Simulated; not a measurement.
# How long does CCSD(T) take for CH4FGa?

CH4FGa has 7 atoms, and is taken here with a charge of +1 and with spin multiplicity 2. A run at the CCSD(T)/def2-QZVPP level (323 basis functions) took 24 s, on one NVIDIA H100 GPU and 2 threads of an AMD EPYC 7R13 (Zen 3).

Neighbour distances: Ga–C 2.00 Å, C–F 1.41 Å, Ga–H 1.57 Å, C–H 1.09 Å. Single points, run with an electronic-structure code. Settings: unrestricted.

| Method | Basis | Energy (hartree) | Correlation energy (hartree) | Wall time | Hardware | Notes |
| --- | --- | --- | --- | --- | --- | --- |
| PBE-D4 | def2-TZVPP (166 functions) | −2064.42028 | – | 6.0 s | 2 threads, AMD EPYC 7R13 (Zen 3) |  |
| r²SCAN-D4 | def2-TZVPP (166 functions) | −2064.78120 | – | 9.0 s | 2 threads, AMD EPYC 7R13 (Zen 3) |  |
| B3LYP-D4 | def2-TZVPP (166 functions) | −2064.91624 | – | 8.0 s | 2 threads, AMD EPYC 7R13 (Zen 3) |  |
| PBE0-D4 | def2-TZVPP (166 functions) | −2064.45639 | – | 6.5 s | 2 threads, AMD EPYC 7R13 (Zen 3) |  |
| ωB97M-V | def2-TZVPP (166 functions) | −2064.69064 | – | 22 s | 2 threads, AMD EPYC 7R13 (Zen 3) |  |
| B2PLYP | def2-TZVPP (166 functions) | −2064.39322 | – | 17 s | 2 threads, AMD EPYC 7R13 (Zen 3) | 11 frozen orbitals |
| CCSD(T) | def2-TZVPP (166 functions) | −2063.21985 | −0.67154 | 9.0 s | 1 × NVIDIA H100 + 2 threads, AMD EPYC 7R13 (Zen 3) | 11 frozen orbitals |
| CCSD(T) | def2-QZVPP (323 functions) | −2063.52988 | −0.93353 | 24 s | 1 × NVIDIA H100 + 2 threads, AMD EPYC 7R13 (Zen 3) | 11 frozen orbitals |

No ratio to PBE-D4/def2-TZVPP is drawn for the higher levels, because of different hardware or settings or searches for a lower state.

The CCSD(T)/def2-QZVPP run was launched with `dft run in.yaml --threads 2 --pin off --events-out ev --progress --plain --max-ram 32768MiB --backend cuda --devices 0, --max-vram 18GiB`.

Each time is the wall time of a single run on a host shared with other jobs, which makes it rough. Other jobs may have used the GPU too. The program was a development build of December 2026, and later builds may differ in speed. Unless noted, its times include a search for a lower state from other starts. The results hold for the settings shown, and need not be converged.
